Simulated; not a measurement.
# Timings for NbAlF6: PBE and r²SCAN

The system is a crystal of composition NbAlF6. A run at the r²SCAN level (8 atoms, 12×12×12 k mesh) needed 9.6 min, on 1 thread of an Arm Neoverse V1. Every run below took under ten minutes.

Cell: 8 atoms, space group R-3, edges of 5.542 Å, angles of 56.8°, 13.93 Å³ per atom. Single points with populations, computed with an electronic-structure code. Settings: a 12×12×12 k mesh; spin-polarised. Each one ran with 1 thread of an Arm Neoverse V1.

| Method | Basis | Gap (eV) | Pressure (GPa) | Largest force (eV/Å) | Net moment (μB) | Wall time | Notes |
| --- | --- | --- | --- | --- | --- | --- | --- |
| PBE | PAW, 420 eV | 0.24 | – | – | 2.00 | 1.7 min | started from an earlier run; also analysis of states |
| r²SCAN | PAW, 500 eV | 0.77 | −3.4 | 0.228 | 2.00 | 9.6 min | also forces and stress |

No cost ratio is given, since the runs differ in settings.

The r²SCAN run was launched with `dft run input.yaml --threads 1 --pin off --max-ram 2560MiB --backend cpu --events-out ev --progress --plain --runs-dir out`.

Times are wall-clock times, each measured once on a host shared with other jobs, which makes it rough. The program was a development build of December 2026, and later builds may differ in speed. With spin, its times can include a search for a lower state. Gaps are read on the k mesh, which can miss the band edges. Some runs may not have reached the lowest state. Results belong to these settings; their convergence is not shown here.
